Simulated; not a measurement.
Timings for AlGeHTeO: HF and r²SCAN

AlGeHTeO has 5 atoms, and is taken here as neutral and with spin multiplicity 1. A run at the r²SCAN-D4/def2-SVP level (95 basis functions) took 6.6 s, on 1 thread of an AMD EPYC (Zen 3). Every run below took under ten seconds.

Neighbour distances: Al–Te 2.40 Å, Ge–O 1.80 Å, Al–O 1.68 Å, Ge–H 1.68 Å. Single points, computed with an electronic-structure code. Each one ran with 1 thread of an AMD EPYC (Zen 3).

Method     Basis                    Energy (hartree)  HOMO–LUMO gap (eV)  Wall time  Notes
r²SCAN-D4  def2-SVP (95 functions)  −2662.99179       1.76                6.6 s      no search from other starts; core potential
HF         STO-3G (60 functions)    −8912.34773       –                   2.5 s

No cost ratio is given, since the runs differ in settings.

The r²SCAN-D4/def2-SVP run was launched with:
    dft run input.yaml --threads 1 --pin off --max-ram 2610MiB --events-out events.jsonl --progress --plain --runs-dir runs

Times are wall-clock times, each measured once on a host shared with other jobs, which makes it rough. The program was a development build of December 2026, and later builds may differ in speed. Unless noted, its times include a search for a lower state from other starts. Results belong to these settings; their convergence is not shown here.
